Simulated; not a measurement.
# Timings for FeB4: PBE, r²SCAN and more

The system is a crystal of composition FeB4. A relaxation of cell and atoms at the r²SCAN level (10 atoms, 8×8×12 k mesh) finished in 2.1 min, on 2 threads of an AMD EPYC 7B13 (Zen 3).

Starting cell: 10 atoms, space group Pnnm, edges of 4.519, 5.279 and 3.006 Å, angles of 90°, 7.17 Å³ per atom. Relaxations of cell and atoms, computed with an electronic-structure code. Settings: an 8×8×12 k mesh; no spin polarisation.

| Method | Basis | Relaxed volume (Å³/atom) | Gap (eV) | Wall time | Hardware | Notes |
| --- | --- | --- | --- | --- | --- | --- |
| PBE-D3(BJ) | PAW, 420 eV | 7.01 | none | 44 s | 4 threads, Intel Xeon Platinum 8375C (Ice Lake) | also fields on a grid |
| PBEsol | PAW, 420 eV | 7.02 | none | 49 s | 4 threads, Intel Xeon Platinum 8375C (Ice Lake) | also fields on a grid |
| r²SCAN | PAW, 500 eV | 7.10 | none | 2.1 min | 2 threads, AMD EPYC 7B13 (Zen 3) |  |

No ratio to PBE-D3(BJ) is drawn for r²SCAN, since the runs differ in hardware and settings.

The r²SCAN run was launched with `dft run input.yaml --threads 2 --pin off --max-ram 5120MiB --backend cpu --events-out ev --progress --plain --runs-dir out`.

Each time is the wall time of a single run on a shared host, where other jobs can slow it. The times of the program are those of a development build of December 2026. Results belong to these settings; their convergence is not shown here.
